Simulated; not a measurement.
# What HF and r²SCAN cost for CHAlCaFO

CHAlCaFO (SMILES O=[C]1[Ca][AlH-]1[F]) has 6 atoms, and is taken here with a charge of −1 and with spin multiplicity 1. A run at the r²SCAN-D4/def2-SVPD level (125 basis functions) needed 3.3 s, on 2 threads of an Arm Neoverse V1. Every run below took under ten seconds.

Neighbour distances include: Ca–Al 2.80 Å, Ca–C 2.41 Å, Al–F 1.77 Å, Al–C 2.07 Å. Single points, computed with an electronic-structure code. Each run used 2 threads of an Arm Neoverse V1.
- r²SCAN-D4 (def2-SVPD, 125 functions; no search from other starts): 3.3 s; energy −1133.36490 hartree
- HF (STO-3G, 38 functions): 0.24 s; energy −1118.63550 hartree

No ratio is drawn from the two times, since the runs differ in settings.

The r²SCAN-D4/def2-SVPD run was launched with `dft run input.yaml --threads 2 --pin off --max-ram 4350MiB --events-out events.jsonl --progress --plain --runs-dir runs`.

Each time is the wall time of a single run on a host shared with other jobs, which makes it rough. The times of the program are those of a development build of December 2026. Unless noted, its times include a search for a lower state from other starts. Results belong to these settings; their convergence is not shown here.
